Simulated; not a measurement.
# How long does HSE06 take for Cd2TeS?

The system is a crystal of composition Cd2TeS. A run at the HSE06 level (8 atoms, 4×4×4 k mesh) needed 1.7 min, on one NVIDIA H100 GPU and 2 threads of an AMD EPYC 7R13 (Zen 3).

Cell: 8 atoms, space group I-42d, edges of 7.594 Å, angles of 131.7°, 131.7° and 70.7°, 29.92 Å³ per atom. Single points with forces, stress and bands on a path, computed with an electronic-structure code. Settings: no spin polarisation.
- PBE (plane waves to 420 eV with PAW; 6×6×6 mesh): 40 s on 2 threads of an AMD EPYC 7R13 (Zen 3); gap 0.71 eV, pressure 1.2 GPa, largest force 0.008 eV/Å
- r²SCAN (plane waves to 500 eV with PAW; 6×6×6 mesh; also fields on a grid): 41 s on 2 threads of an AMD EPYC 7R13 (Zen 3); gap 1.18 eV, pressure 0.0 GPa, largest force 0.001 eV/Å
- HSE06 (plane waves to 420 eV with PAW; 4×4×4 mesh; also fields on a grid): 1.7 min on one NVIDIA H100 GPU and 2 threads of an AMD EPYC 7R13 (Zen 3); gap 1.59 eV, pressure 0.1 GPa, largest force 0.021 eV/Å
- PBE0 (plane waves to 420 eV with PAW; 4×4×4 mesh; also fields on a grid): 95 s on one NVIDIA H100 GPU and 2 threads of an AMD EPYC 7R13 (Zen 3); gap 2.20 eV, pressure 0.0 GPa, largest force 0.021 eV/Å

No ratio to PBE is drawn for r²SCAN, HSE06 or PBE0, since the runs differ in hardware or settings.

Starting cell: 8 atoms, space group I-42d, edges of 7.658 Å, angles of 131.6°, 131.6° and 70.8°, 30.73 Å³ per atom. Relaxation of cell and atoms, computed with an electronic-structure code. Settings: plane waves to 500 eV with PAW; a 6×6×6 k mesh; no spin polarisation. r²SCAN took 2.1 min on 2 threads of an AMD EPYC 7R13 (Zen 3). Result: relaxed volume 29.92 Å³/atom, gap 1.18 eV.

The r²SCAN (relaxation) run was launched with `dft run input.yaml --threads 2 --pin off --max-ram 20275MiB --backend cpu --events-out ev --progress --plain --runs-dir out`.

Each time is the wall time of a single run on a host shared with other jobs, which makes it rough. Other jobs may have used the GPU too. The times of the program are those of a development build of December 2026. Gaps are read on the k mesh, which can miss the band edges. The results hold for the settings shown, and need not be converged.
